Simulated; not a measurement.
# What PBE and r²SCAN cost for Cd3ZnSe2S2

The system is a crystal of composition Cd3ZnSe2S2. A run at the r²SCAN level (8 atoms, 6×6×6 k mesh) finished in 60 s, on 1 thread of an Intel Xeon 6975P-C (Granite Rapids). Every run below took under five minutes.

Cell: 8 atoms, space group Fmm2, edges of 7.276, 7.260 and 5.943 Å, angles of 66°, 65.7° and 48.3°, 26.18 Å³ per atom. Single points with forces and stress, computed with an electronic-structure code. Settings: a 6×6×6 k mesh; no spin polarisation. Each one ran with 1 thread of an Intel Xeon 6975P-C (Granite Rapids).

| Method | Basis | Gap (eV) | Pressure (GPa) | Largest force (eV/Å) | Wall time | Notes |
| --- | --- | --- | --- | --- | --- | --- |
| PBE | PAW, 420 eV | 0.81 | 0.0 | 0.003 | 3.7 min | also bands on a path, DOS, Bader charges, populations and fields on a grid |
| r²SCAN | PAW, 500 eV | 1.29 | −1.6 | 0.039 | 60 s |  |

No cost ratio is given, since the runs differ in settings.

The r²SCAN run was launched with `dft run input.yaml --threads 1 --pin off --max-ram 2560MiB --backend cpu --events-out ev --progress --plain --runs-dir out`.

Each time is the wall time of a single run on a shared host, where other jobs can slow it. The program was a development build of December 2026, and later builds may differ in speed. Gaps are read on the k mesh, which can miss the band edges. The results hold for the settings shown, and need not be converged.
